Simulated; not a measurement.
# The cost of calculations on AlSnGeH5F

AlSnGeH5F has 9 atoms, and is taken here with a charge of +1 and with spin multiplicity 1. A run at the CCSD(T)/def2-SVP level (115 basis functions) took 20 s, on 2 threads of an Arm Neoverse V2.

Neighbour distances include: Al–Sn 2.69 Å, Al–Ge 2.44 Å, Ge–F 2.13 Å, Al–F 1.77 Å. Single points, run with an electronic-structure code. Settings: core potential. Hardware for each run: 2 threads of an Arm Neoverse V2.

| Method | Basis | Energy (hartree) | Correlation energy (hartree) | HOMO–LUMO gap (eV) | Wall time | Notes |
| --- | --- | --- | --- | --- | --- | --- |
| PBE0 | def2-TZVPD (238 functions) | −2635.93243 | – | 5.02 | 14 s | also forces |
| MP2 | def2-TZVPP (241 functions) | −2633.71536 | −0.88756 | – | 8.7 s | 19 frozen orbitals |
| CCSD(T) | def2-SVP (115 functions) | −2632.96837 | −0.62710 | – | 20 s | 19 frozen orbitals |

No ratio to PBE0/def2-TZVPD is drawn for MP2/def2-TZVPP or CCSD(T)/def2-SVP, since the runs differ in settings.

The CCSD(T)/def2-SVP run was launched with `dft run input.yaml --threads 2 --pin off --max-ram 4350MiB --events-out events.jsonl --progress --plain --runs-dir runs`.

Times are wall-clock times, each measured once on a shared host, where other jobs can slow it. The program was a development build of December 2026, and later builds may differ in speed. Unless noted, its times include a search for a lower state from other starts. Results belong to these settings; their convergence is not shown here.
